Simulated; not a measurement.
# CH7MgNSn: results and run times by method

CH7MgNSn has 11 atoms, and is taken here as neutral and with spin multiplicity 1. A run at the r²SCAN-D4/def2-SVP level (107 basis functions) needed 2.7 s, on 2 threads of an Arm Neoverse V1. Every run below took under ten seconds.

Neighbour distances include: Mg–Sn 2.66 Å, Sn–N 2.10 Å, C–N 1.40 Å, Sn–H 1.71 to 1.74 Å. Single points, computed with an electronic-structure code. Hardware for each run: 2 threads of an Arm Neoverse V1.

| Method | Basis | Energy (hartree) | Wall time | Notes |
| --- | --- | --- | --- | --- |
| r²SCAN-D4 | def2-SVP (107 functions) | −511.23197 | 2.7 s | no search from other starts; core potential |
| HF | STO-3G (53 functions) | −6255.58511 | 0.46 s |  |

No cost ratio is given, since the runs differ in settings.

The r²SCAN-D4/def2-SVP run was launched with `dft run input.yaml --threads 2 --pin off --max-ram 4350MiB --events-out events.jsonl --progress --plain --runs-dir runs`.

Each time is the wall time of a single run on a host shared with other jobs, which makes it rough. The program was a development build of December 2026, and later builds may differ in speed. Unless noted, its times include a search for a lower state from other starts. The results hold for the settings shown, and need not be converged.
